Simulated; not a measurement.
# How long does r²SCAN take for P4N6O?

The system is a periodic cell of composition P4N6O. A run at the r²SCAN level (22 atoms, 4×4×4 k mesh) needed 1.9 min, on 1 thread of an Intel Xeon Platinum 8259CL (Cascade Lake). Every run below took under five minutes.

Cell: 22 atoms, space group Pnnm, edges of 6.103, 6.840 and 6.823 Å, angles of 90°, 12.95 Å³ per atom. Single points with forces and stress, computed with an electronic-structure code. Settings: a 4×4×4 k mesh; no spin polarisation.

| Method | Basis | Gap (eV) | Pressure (GPa) | Largest force (eV/Å) | Wall time | Hardware | Notes |
| --- | --- | --- | --- | --- | --- | --- | --- |
| PBE | PAW, 420 eV | 4.58 | 7.2 | 0.405 | 49 s | 1 thread, Arm Neoverse V1 |  |
| r²SCAN | PAW, 500 eV | 5.19 | 1.8 | 0.125 | 1.9 min | 1 thread, Intel Xeon Platinum 8259CL (Cascade Lake) | also populations and field gradients |

No cost ratio is given, since the runs differ in hardware and settings.

The r²SCAN run was launched with `dft run input.yaml --threads 1 --pin off --max-ram 2560MiB --backend cpu --events-out ev --progress --plain --runs-dir out`.

Times are wall-clock times, each measured once on a host shared with other jobs, which makes it rough. The program was a development build of December 2026, and later builds may differ in speed. Gaps are read on the k mesh, which can miss the band edges. The results hold for the settings shown, and need not be converged.
